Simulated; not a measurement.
# C5H7BrSi at 3 levels of theory: results, times and hardware

C5H7BrSi (SMILES [SiH3]C1C=CC(Br)=C1) has 14 atoms, and is taken here as neutral and with spin multiplicity 1. A run at the CCSD(T)/def2-SVP level (155 basis functions) took 32 s, on 2 threads of an AMD EPYC 9R45 (Zen 5).

Neighbour distances include: C–Br 1.88 Å, Si–C 1.92 Å, C–C 1.36 to 1.49 Å, Si–H 1.49 Å. Single points, computed with an electronic-structure code. Each one ran with 2 threads of an AMD EPYC 9R45 (Zen 5).

| Method | Basis | Energy (hartree) | Correlation energy (hartree) | Wall time | Notes |
| --- | --- | --- | --- | --- | --- |
| MP2 | def2-TZVPP (343 functions) | −3056.00956 | −1.20818 | 11 s | 19 frozen orbitals |
| CCSD(T) | def2-SVP (155 functions) | −3055.26060 | −1.08796 | 32 s | 19 frozen orbitals |

No ratio is drawn from the two times, since the runs differ in settings.

Another geometry was used too. Neighbour distances include: C–Br 1.89 Å, Si–C 1.93 Å, C–C 1.35 to 1.47 Å, Si–H 1.46 Å. Single point, computed with an electronic-structure code. Settings: def2-SVP (155 functions); no search from other starts. r²SCAN-D4 took 1.7 s on 2 threads of an AMD EPYC 9R45 (Zen 5). Result: energy −3057.66056 hartree, HOMO–LUMO gap 4.19 eV.

The CCSD(T)/def2-SVP run was launched with `dft run input.yaml --threads 2 --pin off --max-ram 5220MiB --events-out events.jsonl --progress --plain --runs-dir runs`.

Each time is the wall time of a single run on a host shared with other jobs, which makes it rough. The program was a development build of December 2026, and later builds may differ in speed. Unless noted, its times include a search for a lower state from other starts. Results belong to these settings; their convergence is not shown here.
